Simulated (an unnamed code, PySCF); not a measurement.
# C2H4AuCl at 12 levels of theory: results, times and hardware

C2H4AuCl has 8 atoms, and is taken here as neutral and with spin multiplicity 1. A run at the CCSD(T)/def2-TZVP level (163 basis functions) took 31 s in the unnamed code, on 4 threads of an Intel Xeon Platinum 8259CL (Cascade Lake), building on an earlier run.

Neighbour distances: Au–Cl 2.27 Å, Au–C 2.15 Å, C–C 1.39 Å, C–H 1.10 Å. Single points, computed with the unnamed code. Settings: core potential. Each run used 4 threads of an Intel Xeon Platinum 8259CL (Cascade Lake).

| Method | Basis | Energy (hartree) | Correlation energy (hartree) | HOMO–LUMO gap (eV) | Wall time | Notes |
| --- | --- | --- | --- | --- | --- | --- |
| LDA | def2-TZVP (163 functions) | −672.22707 | – | 3.49 | 0.95 s | no search from other starts; started from an earlier run |
| PBE-D4 | def2-TZVP (163 functions) | −674.39653 | – | 3.55 | 1.4 s | no search from other starts; started from an earlier run |
| r²SCAN-D4 | def2-TZVP (163 functions) | −674.62875 | – | 3.94 | 2.5 s | no search from other starts; started from an earlier run |
| HF | def2-TZVP (163 functions) | −672.42642 | – | 11.86 | 1.1 s | no search from other starts; started from an earlier run |
| PBE0-D4 | def2-TZVP (163 functions) | −674.39439 | – | 5.65 | 1.8 s | no search from other starts; started from an earlier run |
| r²SCAN0-D4 | def2-TZVP (163 functions) | −674.55326 | – | 5.91 | 2.9 s | no search from other starts; started from an earlier run |
| r²SCANh-D4 | def2-TZVP (163 functions) | −674.59800 | – | 4.73 | 2.9 s | no search from other starts; started from an earlier run |
| B2PLYP | def2-SVP (98 functions) | −673.92467 | – | – | 3.7 s | 7 frozen orbitals; also forces |
| RPA@PBE | def2-TZVP (163 functions) | −673.80028 | −1.42944 | – | 2.8 s | 7 frozen orbitals; no search from other starts; started from an earlier run |
| CCSD(T) | def2-TZVP (163 functions) | −673.43394 | −1.00751 | – | 31 s | 7 frozen orbitals; no search from other starts; started from an earlier run |

No ratio to PBE-D4/def2-TZVP is drawn for the higher levels, because of different settings or a start from an earlier run.

Another geometry was used too. Neighbour distances: Au–Cl 2.23 Å, Au–C 2.12 Å, C–C 1.38 Å, C–H 1.08 Å. Single points with forces, computed with PySCF 2.14.0. Settings: core potential. Each one ran with 1 thread of an Intel Xeon Platinum 8375C (Ice Lake).

| Method | Basis | Energy (hartree) | Correlation energy (hartree) | HOMO–LUMO gap (eV) | Dipole (D) | Notes |
| --- | --- | --- | --- | --- | --- | --- |
| HF | def2-TZVP (163 functions) | −672.42444 | – | 11.98 | 6.88 |  |
| B3LYP | def2-SVPD (134 functions) | −674.45905 | – | 5.34 | 5.77 |  |
| MP2 | def2-TZVP (163 functions) | −673.40640 | −0.98196 | – | – | 7 frozen orbitals |

The CCSD(T)/def2-TZVP run was launched with `dft run in.yaml --threads 4 --pin off --events-out ev --progress --plain --max-ram 3916MiB`.

Each time is the wall time of a single run on a shared host, where other jobs can slow it. The unnamed code was a development build of December 2026, and later builds may differ in speed. Unless noted, its times include a search for a lower state from other starts. The results hold for the settings shown, and need not be converged.
